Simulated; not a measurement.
# CHF2MgSi: results and run times by method

CHF2MgSi has 6 atoms, and is taken here with a charge of −1 and with spin multiplicity 3, which need not be its ground state. A run at the PBE0/def2-TZVPD level (204 basis functions) finished in 2.0 min, on 2 threads of an Intel Xeon at 2.5 GHz (Skylake/Cascade Lake). Every run below took under five minutes.

Neighbour distances include: Mg–Si 2.96 Å, Mg–F 1.82 to 1.83 Å, Si–C 1.66 Å, Mg–C 2.24 Å. Single point, computed with an electronic-structure code. Settings: def2-TZVPD (204 functions); unrestricted. PBE0 took 2.0 min on 2 threads of an Intel Xeon at 2.5 GHz (Skylake/Cascade Lake). Result: energy −727.65420 hartree.

Another geometry was used too. Neighbour distances include: Mg–Si 2.69 Å, Mg–F 1.79 to 1.84 Å, Si–C 1.72 Å, Mg–C 2.13 Å. Single point, run with an electronic-structure code. Settings: def2-SVPD (119 functions); unrestricted; no search from other starts. r²SCAN-D4 took 15 s on 2 threads of an Intel Xeon at 2.5 GHz (Skylake/Cascade Lake). Result: energy −727.53046 hartree.

The PBE0/def2-TZVPD run was launched with `dft run input.yaml --threads 2 --pin off --max-ram 4350MiB --events-out events.jsonl --progress --plain --runs-dir runs`.

Times are wall-clock times, each measured once on a shared host, where other jobs can slow it. The times of the program are those of a development build of December 2026. Unless noted, its times include a search for a lower state from other starts. The results hold for the settings shown, and need not be converged.
